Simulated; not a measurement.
# How long does r²SCAN take for WMn2Al?

The system is a crystal of composition WMn2Al. A relaxation of cell and atoms at the r²SCAN level (4 atoms, 14×14×14 k mesh) needed 3.6 min, on 1 thread of an Intel Xeon Platinum 8259CL (Cascade Lake). Every run below took under five minutes.

Starting cell: 4 atoms, space group Fm-3m, edges of 4.167 Å, angles of 60°, 12.79 Å³ per atom. Relaxations of cell and atoms, computed with an electronic-structure code. Further output: populations. Settings: a 14×14×14 k mesh; spin-polarised.
- PBE (plane waves to 420 eV with PAW): 46 s on 1 thread of an Intel Xeon Platinum 8375C (Ice Lake); relaxed volume 12.80 Å³/atom, no gap, net moment 0.98 μB
- r²SCAN (plane waves to 500 eV with PAW): 3.6 min on 1 thread of an Intel Xeon Platinum 8259CL (Cascade Lake); relaxed volume 12.57 Å³/atom, no gap, net moment 1.00 μB

No cost ratio is given, since the runs differ in hardware and settings.

The r²SCAN run was launched with `dft run input.yaml --threads 1 --pin off --max-ram 2560MiB --backend cpu --events-out ev --progress --plain --runs-dir out`.

Times are wall-clock times, each measured once on a shared host, where other jobs can slow it. The program was a development build of December 2026, and later builds may differ in speed. With spin, its times can include a search for a lower state. Some runs may not have reached the lowest state. The results hold for the settings shown, and need not be converged.
